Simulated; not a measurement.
# BaCuSF: results and run times by method

The system is a crystal of composition BaCuSF. A run at the HSE06 level (8 atoms, 4×4×2 k mesh) finished in 79 s, on 4 threads of an Intel Xeon Platinum 8559C (Emerald Rapids). Every run below took under five minutes.

Cell: 8 atoms, space group P4/nmm, edges of 4.092, 4.092 and 9.070 Å, angles of 90°, 18.99 Å³ per atom. Single points with forces, stress and bands on a path, run with an electronic-structure code. Settings: no spin polarisation. Each one ran with 4 threads of an Intel Xeon Platinum 8559C (Emerald Rapids).
- PBE (plane waves to 420 eV with PAW; 6×6×4 mesh; also fields on a grid): 7.8 s; gap 1.59 eV, pressure 1.3 GPa, largest force 0.126 eV/Å
- r²SCAN (plane waves to 500 eV with PAW; 6×6×4 mesh; also fields on a grid): 9.2 s; gap 1.86 eV, pressure 0.0 GPa, largest force 0.000 eV/Å
- HSE06 (plane waves to 420 eV with PAW; 4×4×2 mesh; also fields on a grid): 79 s; gap 2.77 eV, pressure 0.9 GPa, largest force 0.233 eV/Å
- PBE0 (plane waves to 420 eV with PAW; 4×4×2 mesh): 71 s; gap 3.49 eV, pressure 0.8 GPa, largest force 0.234 eV/Å

No ratio to PBE is drawn for r²SCAN, HSE06 or PBE0, since the runs differ in settings.

Starting cell: 8 atoms, space group P4/nmm, edges of 4.123, 4.123 and 9.104 Å, angles of 90°, 19.34 Å³ per atom. Relaxation of cell and atoms, run with an electronic-structure code. Settings: plane waves to 500 eV with PAW; a 6×6×4 k mesh; no spin polarisation. r²SCAN took 47 s on 4 threads of an Intel Xeon Platinum 8559C (Emerald Rapids). Result: relaxed volume 18.99 Å³/atom, gap 1.86 eV.

The HSE06 run was launched with `dft run input.yaml --threads 4 --pin off --max-ram 5529MiB --backend cpu --events-out ev --progress --plain --runs-dir out`.

Times are wall-clock times, each measured once on a host shared with other jobs, which makes it rough. The program was a development build of December 2026, and later builds may differ in speed. Gaps are read on the k mesh, which can miss the band edges. Results belong to these settings; their convergence is not shown here.
